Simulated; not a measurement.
# Timings for MgSiNH4OF: HF and r²SCAN

MgSiNH4OF has 9 atoms, and is taken here as neutral and with spin multiplicity 1. A run at the r²SCAN-D4/def2-SVP level (98 basis functions) took 2.2 s, on 2 threads of an Arm Neoverse V1.

Neighbour distances include: Mg–Si 2.60 Å, Si–O 1.66 Å, Mg–F 1.75 Å, Si–N 1.73 Å. Single points, computed with an electronic-structure code. Each one ran with 2 threads of an Arm Neoverse V1.
- r²SCAN-D4 (def2-SVP, 98 functions; no search from other starts): 2.2 s; energy −721.38608 hartree
- HF (STO-3G, 37 functions): 0.16 s; energy −710.68953 hartree

No ratio is drawn from the two times, since the runs differ in settings.

The r²SCAN-D4/def2-SVP run was launched with `dft run input.yaml --threads 2 --pin off --max-ram 4350MiB --events-out events.jsonl --progress --plain --runs-dir runs`.

Each time is the wall time of a single run on a host shared with other jobs, which makes it rough. The program was a development build of December 2026, and later builds may differ in speed. Unless noted, its times include a search for a lower state from other starts. The results hold for the settings shown, and need not be converged.
